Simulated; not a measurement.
GeSiNH6O2F: results and run times by method

GeSiNH6O2F (SMILES [OH][GeH2][NH][SiH](O)F) has 12 atoms, and is taken here as neutral and with spin multiplicity 1. A run at the CCSD(T)/def2-TZVPP level (298 basis functions) finished in 10 s, on one NVIDIA H100 GPU and 2 threads of an AMD EPYC 7R13 (Zen 3).

Neighbour distances include: Ge–O 1.80 Å, Ge–N 1.82 Å, Si–F 1.60 Å, Si–O 1.62 Å. Single points, run with an electronic-structure code. Hardware for each run: one NVIDIA H100 GPU and 2 threads of an AMD EPYC 7R13 (Zen 3).

Method     Basis                       Energy (hartree)  Correlation energy (hartree)  HOMO–LUMO gap (eV)  Dipole (D)  Wall time  Notes
PBE-D4     def2-TZVPP (298 functions)  −2674.71354       –                             5.74                3.84        4.3 s      also forces
r²SCAN-D4  def2-TZVPP (298 functions)  −2675.32552       –                             6.51                3.92        4.3 s      also forces
PBE0-D4    def2-TZVPP (298 functions)  −2674.80127       –                             8.03                –           3.8 s
ωB97M-V    def2-TZVPP (298 functions)  −2675.27517       –                             12.01               4.05        6.0 s      also forces
ωB97X-V    def2-TZVPP (298 functions)  −2675.16284       –                             12.46               –           4.5 s
B2PLYP     def2-TZVPP (298 functions)  −2674.82506       –                             –                   –           3.7 s      18 frozen orbitals
MP2        def2-QZVPP (567 functions)  −2673.50891       −1.67159                      –                   –           5.5 s      18 frozen orbitals
CCSD(T)    def2-TZVPP (298 functions)  −2673.15749       −1.38711                      –                   –           10 s       18 frozen orbitals

No ratio to PBE-D4/def2-TZVPP is drawn for the higher levels, because of different settings or a GPU on a shared host.

The CCSD(T)/def2-TZVPP run was launched with:
    dft run in.yaml --threads 2 --pin off --events-out ev --progress --plain --max-ram 20480MiB --backend cuda --devices 0, --max-vram 18GiB

Each time is the wall time of a single run on a host shared with other jobs, which makes it rough. Other jobs may have used the GPU too. The program was a development build of December 2026, and later builds may differ in speed. Unless noted, its times include a search for a lower state from other starts. Results belong to these settings; their convergence is not shown here.
